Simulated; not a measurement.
# How long does CCSD(T) take for C3H9GaSi?

C3H9GaSi (SMILES C=[C]([GaH2])C[SiH3]) has 14 atoms, and is taken here as neutral and with spin multiplicity 1. A run at the CCSD(T)/def2-SVP level (137 basis functions) took 11 s, on 4 threads of an Intel Xeon Platinum 8488C (Sapphire Rapids).

Neighbour distances include: Ga–C 1.96 Å, Si–C 1.88 Å, C–C 1.34 to 1.50 Å, Ga–H 1.57 Å. Single points, run with an electronic-structure code. Each run used 4 threads of an Intel Xeon Platinum 8488C (Sapphire Rapids).

| Method | Basis | Energy (hartree) | Correlation energy (hartree) | HOMO–LUMO gap (eV) | Dipole (D) | Wall time | Notes |
| --- | --- | --- | --- | --- | --- | --- | --- |
| BLYP-D4 | def2-TZVPP (309 functions) | −2334.10542 | – | 3.76 | – | 2.4 s |  |
| revPBE-D4 | def2-TZVPP (309 functions) | −2333.88106 | – | 3.89 | – | 2.3 s |  |
| B97M-V | def2-TZVPP (309 functions) | −2333.65084 | – | 4.11 | – | 8.5 s |  |
| r²SCAN-D4 | def2-TZVPP (309 functions) | −2333.97314 | – | 4.21 | 1.06 | 4.7 s | also forces |
| CAM-B3LYP-D4 | def2-TZVPP (309 functions) | −2334.14783 | – | 7.88 | – | 4.6 s |  |
| HSE06-D4 | def2-TZVPP (309 functions) | −2333.55106 | – | 4.92 | – | 4.3 s |  |
| PBE0-D4 | def2-TZVPP (309 functions) | −2333.56684 | – | 5.68 | – | 3.9 s |  |
| PBE-QIDH | def2-TZVPP (309 functions) | −2333.11783 | – | – | – | 7.5 s | 17 frozen orbitals |
| MP2 | def2-TZVPP (309 functions) | −2331.89667 | −0.86182 | – | – | 5.5 s | 17 frozen orbitals |
| RPA@PBE | def2-TZVPP (309 functions) | −2332.42826 | −1.46999 | – | – | 6.5 s | 17 frozen orbitals |
| CCSD(T) | def2-SVP (137 functions) | −2331.36670 | −0.81178 | – | – | 11 s | 17 frozen orbitals |

With matching settings and hardware, PBE-QIDH/def2-TZVPP took about 3.1 times as long as BLYP-D4/def2-TZVPP, MP2/def2-TZVPP about 2.3 times and RPA@PBE/def2-TZVPP about 2.7 times. No ratio to BLYP-D4/def2-TZVPP is drawn for r²SCAN-D4/def2-TZVPP or CCSD(T)/def2-SVP, since the runs differ in settings.

The CCSD(T)/def2-SVP run was launched with `dft run in.yaml --threads 4 --pin off --events-out ev --progress --plain --max-ram 10444MiB`.

Times are wall-clock times, each measured once on a shared host, where other jobs can slow it. The program was a development build of December 2026, and later builds may differ in speed. Unless noted, its times include a search for a lower state from other starts. The results hold for the settings shown, and need not be converged.
